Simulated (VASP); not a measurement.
# What PBE and r²SCAN cost for RhSi

The system is a crystal of composition RhSi. A run at the r²SCAN level (2 atoms, 11×11×11 k mesh) needed 28 s in VASP, with 1 MPI rank on an Intel Xeon 6975P-C (Granite Rapids).

Cell: 2 atoms, space group Pm-3m, edges of 2.983 Å, angles of 90°, 13.27 Å³ per atom. Single points, computed with VASP 6.6.1. Settings: plane waves to 520 eV with PAW (Rh_pv, Si); no spin polarisation.
- PBE (18×18×18 mesh): 36 s with 1 MPI rank on an AMD EPYC 9R45 (Zen 5); no gap, pressure −1.2 GPa
- r²SCAN (11×11×11 mesh): 28 s with 1 MPI rank on an Intel Xeon 6975P-C (Granite Rapids); no gap, pressure −6.1 GPa

No ratio is drawn from the two times, since the runs differ in hardware and settings. The time of r²SCAN includes a first step with PBE, which took 6.4 s.

Each step of the r²SCAN run was launched with `mpirun -np 1 vasp_std > vasp.out`.

Times are wall-clock times, each measured once on a shared host, where other jobs can slow it. Results belong to these settings; their convergence is not shown here.
